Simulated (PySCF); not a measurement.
# TmH2OCl3: results and run times by method

TmH2OCl3 has 7 atoms, and is taken here as neutral and with spin multiplicity 1. A run at the CAM-B3LYP level (111 basis functions) finished in 7.8 s in PySCF, on 2 threads of an Arm Neoverse V2, building on an earlier run.

Neighbour distances: Tm–Cl 2.45 to 2.46 Å, Tm–O 2.32 Å, O–H 0.97 Å. Single points with forces, computed with PySCF 2.14.0. Settings: Tm lcecp-1-SVP with ECP58, Cl def2-SVP, O def2-SVP, H def2-SVP (111 functions); density fitting; 12 f electrons in the core, outside the multiplicity; started from an earlier run. Each one ran with 2 threads of an Arm Neoverse V2.
- CAM-B3LYP: 7.8 s; energy −1495.66052 hartree, HOMO–LUMO gap 9.10 eV, dipole 5.97 D
- TPSSh: 7.1 s; energy −1495.71479 hartree, HOMO–LUMO gap 6.11 eV, dipole 5.91 D

No ratio is drawn from the two times, because of a start from an earlier run.

The CAM-B3LYP run was launched with `OMP_NUM_THREADS=2 python run.py`.

Times are wall-clock times, each measured once on a shared host, where other jobs can slow it. Results belong to these settings; their convergence is not shown here.
